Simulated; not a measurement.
# The cost of calculations on C8H22N2Si

C8H22N2Si (SMILES CC(C)(C)N[SiH2]NC(C)(C)C) has 33 atoms, and is taken here as neutral and with spin multiplicity 1. A run at the CCSD(T)/def2-TZVPP level (660 basis functions) took 1.8 min, on one NVIDIA H100 GPU and 11 threads of an AMD EPYC 7R13 (Zen 3). Every run below took under five minutes.

Neighbour distances include: Si–N 1.72 Å, C–N 1.46 Å, C–C 1.52 to 1.53 Å, Si–H 1.49 Å. Single points, run with an electronic-structure code. Each run used one NVIDIA H100 GPU and 11 threads of an AMD EPYC 7R13 (Zen 3).

| Method | Basis | Energy (hartree) | Correlation energy (hartree) | HOMO–LUMO gap (eV) | Dipole (D) | Wall time | Notes |
| --- | --- | --- | --- | --- | --- | --- | --- |
| LDA | def2-TZVPP (660 functions) | −712.25158 | – | 5.06 | – | 2.4 s |  |
| BLYP-D4 | def2-TZVPP (660 functions) | −717.13916 | – | 5.17 | – | 2.7 s |  |
| B97M-V | def2-TZVPP (660 functions) | −717.25399 | – | 5.73 | – | 3.6 s |  |
| r²SCAN-D4 | def2-TZVPP (660 functions) | −717.04839 | – | 5.92 | 0.90 | 3.2 s | also forces |
| HSE06-D4 | def2-TZVPP (660 functions) | −716.67390 | – | 6.61 | – | 2.8 s |  |
| PBE0-D4 | def2-TZVPP (660 functions) | −716.70900 | – | 7.39 | – | 2.5 s |  |
| ωB97X-V | def2-TZVPP (660 functions) | −717.17158 | – | 11.70 | – | 4.2 s |  |
| PBE-QIDH | def2-TZVPP (660 functions) | −716.55279 | – | – | – | 4.1 s | 15 frozen orbitals |
| MP2 | def2-QZVPP (1300 functions) | −715.93776 | −2.09404 | – | – | 8.0 s | 15 frozen orbitals |
| RPA@PBE | def2-TZVPP (660 functions) | −716.99096 | −3.29109 | – | – | 4.7 s | 15 frozen orbitals |
| CCSD(T) | def2-TZVPP (660 functions) | −715.97577 | −2.16161 | – | – | 1.8 min | 15 frozen orbitals |

No ratio to LDA/def2-TZVPP is drawn for the higher levels, because of different settings or a GPU on a shared host.

The CCSD(T)/def2-TZVPP run was launched with `dft run in.yaml --threads 11 --pin off --events-out ev --progress --plain --max-ram 110592MiB --backend cuda --devices 0, --max-vram 75GiB`.

Each time is the wall time of a single run on a host shared with other jobs, which makes it rough. The times of the program are those of a development build of December 2026. Unless noted, its times include a search for a lower state from other starts. Results belong to these settings; their convergence is not shown here.
